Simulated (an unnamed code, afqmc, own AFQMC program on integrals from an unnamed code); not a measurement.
H3O2: results and run times by method

H3O2 has 5 atoms, and is taken here as neutral and with spin multiplicity 2.

Neighbour distances: O–H 0.96 to 1.11 Å. The geometry need not be a minimum. Single points, run with the unnamed code.

Method          Basis                       Energy (hartree)  Correlation energy (hartree)  Wall time  Hardware                                           Notes
PBE             cc-pVDZ (43 functions)      −151.98449        –                             9.5 s      1 thread, Arm Neoverse V1                          unrestricted
B97M-V          cc-pVDZ (43 functions)      −152.09723        –                             12 s       1 thread, Arm Neoverse V1                          unrestricted
r²SCAN          cc-pVDZ (43 functions)      −152.07397        –                             7.0 s      1 thread, Arm Neoverse V1                          unrestricted
HF              cc-pVDZ (43 functions)      −151.36556        –                             0.81 s     1 thread, Arm Neoverse V1                          unrestricted
B3LYP           cc-pVDZ (43 functions)      −152.14524        –                             3.2 s      1 thread, Arm Neoverse V1                          unrestricted
PBE0            cc-pVDZ (43 functions)      −151.98285        –                             3.2 s      1 thread, Arm Neoverse V1                          unrestricted
ωB97M-V         cc-pVDZ (43 functions)      −152.08074        –                             7.5 s      1 thread, Arm Neoverse V1                          unrestricted
B2PLYP          cc-pVDZ (43 functions)      −152.00694        –                             1.7 s      1 thread, Arm Neoverse V1                          2 frozen orbitals; unrestricted
MP2             6-31G* (36 functions)       −151.68602        −0.35027                      0.27 s     1 thread, Arm Neoverse V1                          2 frozen orbitals; unrestricted; density fitting; also forces
RPA@PBE         cc-pVDZ (43 functions)      −151.94981        −0.60871                      8.0 s      1 thread, Arm Neoverse V1                          2 frozen orbitals; unrestricted
SC-NEVPT2(3,3)  cc-pVDZ (43 functions)      −151.74783        –                             1.4 s      1 thread, Arm Neoverse V1                          frozen core; restricted open-shell
CCSD(T)         cc-pVDZ (43 functions)      −151.77357        −0.40801                      2.5 s      1 thread, Arm Neoverse V1                          2 frozen orbitals; unrestricted
CCSD(T)         def2-QZVPP (204 functions)  −151.99710        −0.56233                      12 s       1 × NVIDIA H100 + 1 thread, AMD EPYC 7R13 (Zen 3)  2 frozen orbitals; unrestricted
CCSDT           6-31G (24 functions)        −151.55010        −0.25496                      22 s       1 thread, Arm Neoverse V1                          2 frozen orbitals; unrestricted; also forces
CCSDT(Q)        cc-pVDZ (43 functions)      −151.77515        −0.40959                      57 s       1 thread, Arm Neoverse V1                          2 frozen orbitals; unrestricted

No ratio to PBE/cc-pVDZ is drawn for the higher levels, because of different hardware or settings or searches for a lower state. CCSDT(Q)/cc-pVDZ lies 1.58 millihartree below CCSD(T)/cc-pVDZ.

The geometry is the same as above. Single point, run with afqmc (an in-house AFQMC program). Settings: cc-pVTZ (102 functions); unrestricted; 15 correlated electrons; integrals made beforehand. AFQMC/CISD (phaseless, with the CISD trial state; statistical error 0.24 millihartree) result: energy −151.94391 hartree.

The AFQMC/CISD/cc-pVTZ run was launched with:
    afqmc ham --method phaseless --trial cisd --walkers 900 --populations 20 --least-time 60 --time-step 0.005 --steps-per-block 50 --equilibration-blocks 28 --max-blocks 4000 --target-error 0.00023 --factor-cut 1e-05 --start spin_pure --seed 8294 --release-times 0.24,0.51,0.99,1.5 --release-step 0.03 --release-every 4 --taylor-order 6

Each time is the wall time of a single run on a host shared with other jobs, which makes it rough. Other jobs may have used the GPU too. The times of the unnamed code are those of a development build of December 2026. Unless noted, its times include a search for a lower state from other starts. Results belong to these settings; their convergence is not shown here.
